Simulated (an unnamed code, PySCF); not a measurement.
# C4H9GeN at 3 levels of theory: results, times and hardware

C4H9GeN (SMILES CC#[C][GeH]([CH3])[NH2]) has 15 atoms, and is taken here as neutral and with spin multiplicity 1.

Neighbour distances include: Ge–N 1.82 Å, Ge–C 1.91 to 1.97 Å, C–C 1.21 to 1.45 Å, Ge–H 1.51 Å. Single points, computed with the unnamed code. Each run used 4 threads of an Arm Neoverse V1.

| Method | Basis | Energy (hartree) | Wall time | Notes |
| --- | --- | --- | --- | --- |
| r²SCAN-D4 | def2-SVP (147 functions) | −2289.00400 | 1.9 s | no search from other starts |
| HF | STO-3G (52 functions) | −2260.34131 | 0.22 s |  |

Another geometry was used too. Neighbour distances include: Ge–N 1.79 Å, Ge–C 1.89 to 2.06 Å, C–C 1.23 to 1.44 Å, Ge–H 1.60 Å. The geometry need not be a minimum. NMR calculation, run with PySCF 2.14.0 (with in-house routines). Settings: pcSseg-1 (171 functions); density fitting; PBE0. Result: mean C shielding 129.1 ppm, mean H shielding 29.72 ppm, HOMO–LUMO gap 7.22 eV.

The r²SCAN-D4/def2-SVP run was launched with `dft run input.yaml --threads 4 --pin off --max-ram 7830MiB --events-out events.jsonl --progress --plain --runs-dir runs`.

Each time is the wall time of a single run on a host shared with other jobs, which makes it rough. The times of the unnamed code are those of a development build of December 2026. Unless noted, its times include a search for a lower state from other starts. The results hold for the settings shown, and need not be converged.
